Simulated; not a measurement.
Timings for Si2H3S: PBE, CCSD(T) and more

Si2H3S has 6 atoms, and is taken here with a charge of +1 and with spin multiplicity 1. A run at the CCSD(T)/def2-TZVPP level (168 basis functions) needed 20 s, on 2 threads of an Arm Neoverse V1. Every run below took under a minute.

Neighbour distances: Si–S 2.09 to 2.14 Å, Si–Si 2.65 Å, Si–H 1.47 to 1.60 Å. Single points, computed with an electronic-structure code. Settings: def2-TZVPP (168 functions). Each run used 2 threads of an Arm Neoverse V1.

Method     Energy (hartree)  Correlation energy (hartree)  HOMO–LUMO gap (eV)  Wall time  Notes
PBE-D4     −978.27987        –                             –                   2.0 s
r²SCAN-D4  −978.65925        –                             –                   4.6 s
B3LYP-D4   −978.80871        –                             –                   2.7 s
PBE0-D4    −978.36256        –                             5.48                2.6 s
ωB97M-V    −978.67964        –                             –                   9.5 s
CCSD(T)    −977.37152        −0.44695                      –                   20 s       15 frozen orbitals

At the same numerical settings on the same kind of machine, r²SCAN-D4 took about 2.3 times as long as PBE-D4, ωB97M-V about 4.8 times and CCSD(T) about 10 times.

The CCSD(T) run was launched with:
    dft run in.yaml --threads 2 --pin off --events-out ev --progress --plain --max-ram 4352MiB

Each time is the wall time of a single run on a shared host, where other jobs can slow it. The times of the program are those of a development build of December 2026. Unless noted, its times include a search for a lower state from other starts. The results hold for the settings shown, and need not be converged.
